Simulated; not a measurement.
# How long does r²SCAN take for InGaBGeH3?

InGaBGeH3 has 7 atoms, and is taken here as neutral and with spin multiplicity 1. A run at the r²SCAN-D4/def2-SVP level (119 basis functions) took 3.6 s, on 2 threads of an Arm Neoverse V2.

Neighbour distances: In–Ge 3.13 Å, Ga–Ge 2.77 Å, B–Ge 1.93 Å, B–H 1.18 to 1.20 Å. No bond of normal length joins InGaBGeH2 and H, which come within 2.22 Å. Single points, computed with an electronic-structure code. Hardware for each run: 2 threads of an Arm Neoverse V2.
- r²SCAN-D4 (def2-SVP, 119 functions; no search from other starts; core potential): 3.6 s; energy −4218.10632 hartree, HOMO–LUMO gap 1.49 eV
- HF (STO-3G, 71 functions): 7.8 s; energy −9661.40185 hartree

No ratio is drawn from the two times, since the runs differ in settings.

The r²SCAN-D4/def2-SVP run was launched with `dft run input.yaml --threads 2 --pin off --max-ram 4350MiB --events-out events.jsonl --progress --plain --runs-dir runs`.

Each time is the wall time of a single run on a host shared with other jobs, which makes it rough. The times of the program are those of a development build of December 2026. Unless noted, its times include a search for a lower state from other starts. The results hold for the settings shown, and need not be converged.
